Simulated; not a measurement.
# The cost of calculations on C4H4BrN

C4H4BrN (SMILES CC(Br)=CC#N) has 10 atoms, and is taken here as neutral and with spin multiplicity 1. A run at the CCSD(T)/def2-SVP level (122 basis functions) took 30 s, on 2 threads of an Intel Xeon at 2.7 GHz.

Neighbour distances: C–Br 1.88 Å, C–N 1.16 Å, C–C 1.35 to 1.49 Å, C–H 1.09 to 1.10 Å. Single points, computed with an electronic-structure code. Hardware for each run: 2 threads of an Intel Xeon at 2.7 GHz.

| Method | Basis | Energy (hartree) | Correlation energy (hartree) | HOMO–LUMO gap (eV) | Dipole (D) | Wall time | Notes |
| --- | --- | --- | --- | --- | --- | --- | --- |
| PBE0 | def2-SVPD (173 functions) | −2782.70332 | – | 5.97 | 3.13 | 6.9 s | also forces |
| MP2 | def2-TZVPP (259 functions) | −2781.81888 | −1.10418 | – | – | 15 s | 14 frozen orbitals |
| CCSD(T) | def2-SVP (122 functions) | −2781.14257 | −0.98042 | – | – | 30 s | 14 frozen orbitals |

No ratio to PBE0/def2-SVPD is drawn for MP2/def2-TZVPP or CCSD(T)/def2-SVP, since the runs differ in settings.

Another geometry was used too. Neighbour distances: C–Br 1.91 Å, C–N 1.15 Å, C–C 1.34 to 1.48 Å, C–H 1.08 to 1.09 Å. Single point, computed with an electronic-structure code. Settings: def2-SVP (122 functions); no search from other starts. r²SCAN-D4 took 3.0 s on 2 threads of an Intel Xeon at 2.7 GHz. Result: energy −2783.10542 hartree.

The CCSD(T)/def2-SVP run was launched with `dft run input.yaml --threads 2 --pin off --max-ram 4350MiB --events-out events.jsonl --progress --plain --runs-dir runs`.

Times are wall-clock times, each measured once on a shared host, where other jobs can slow it. The program was a development build of December 2026, and later builds may differ in speed. Unless noted, its times include a search for a lower state from other starts. The results hold for the settings shown, and need not be converged.
